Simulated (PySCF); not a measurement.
What LDA and PBE0 cost for C3H3Be

C3H3Be has 7 atoms, and is taken here with a charge of +1 and with spin multiplicity 1. A run at the PBE0-D3(BJ)/ma-def2-TZVP level (146 basis functions) finished in 4.5 s in PySCF, on 1 thread of an Arm Neoverse N1.

Neighbour distances: C–C 1.23 to 1.43 Å, Be–C 1.55 Å, C–H 1.10 Å. Single points, computed with PySCF 2.14.0 (with in-house routines). Settings: ma-def2-TZVP (146 functions); density fitting. Hardware for each run: 1 thread of an Arm Neoverse N1.

Method       Energy (hartree)  HOMO–LUMO gap (eV)  Wall time
LDA          −129.22216        2.01                8.3 s
M06-L        −130.51740        2.51                19 s
M06          −130.42762        3.27                12 s
PBE0-D3(BJ)  −130.34573        3.69                4.5 s

At the same numerical settings on the same kind of machine, PBE0-D3(BJ) took about 0.54 times as long as LDA. A ratio under one can come from fewer iterations or a quieter host. No ratio to LDA is drawn for M06-L or M06, since the runs differ in settings.

Times are wall-clock times, each measured once on a shared host, where other jobs can slow it. The results hold for the settings shown, and need not be converged.
